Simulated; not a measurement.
# The cost of calculations on Os2O

The system is a crystal of composition Os2O. A run at the r²SCAN level (3 atoms, 18×18×18 k mesh) took 26 s, on 1 thread of an AMD EPYC 7R43 (Zen 3).

Cell: 3 atoms, space group I4/mmm, edges of 5.076 Å, angles of 148.4°, 148.4° and 45.4°, 11.96 Å³ per atom. Single points with forces and stress, computed with an electronic-structure code. Settings: an 18×18×18 k mesh; no spin polarisation. Each run used 1 thread of an AMD EPYC 7R43 (Zen 3).

| Method | Basis | Gap (eV) | Pressure (GPa) | Largest force (eV/Å) | Wall time | Notes |
| --- | --- | --- | --- | --- | --- | --- |
| PBE | PAW, 420 eV | none | 0.0 | 0.000 | 65 s | also bands on a path, DOS, Bader charges, populations and fields on a grid |
| r²SCAN | PAW, 500 eV | none | −7.9 | 0.373 | 26 s |  |

No cost ratio is given, since the runs differ in settings.

The r²SCAN run was launched with `dft run input.yaml --threads 1 --pin off --max-ram 2560MiB --backend cpu --events-out ev --progress --plain --runs-dir out`.

Each time is the wall time of a single run on a shared host, where other jobs can slow it. The times of the program are those of a development build of December 2026. Results belong to these settings; their convergence is not shown here.
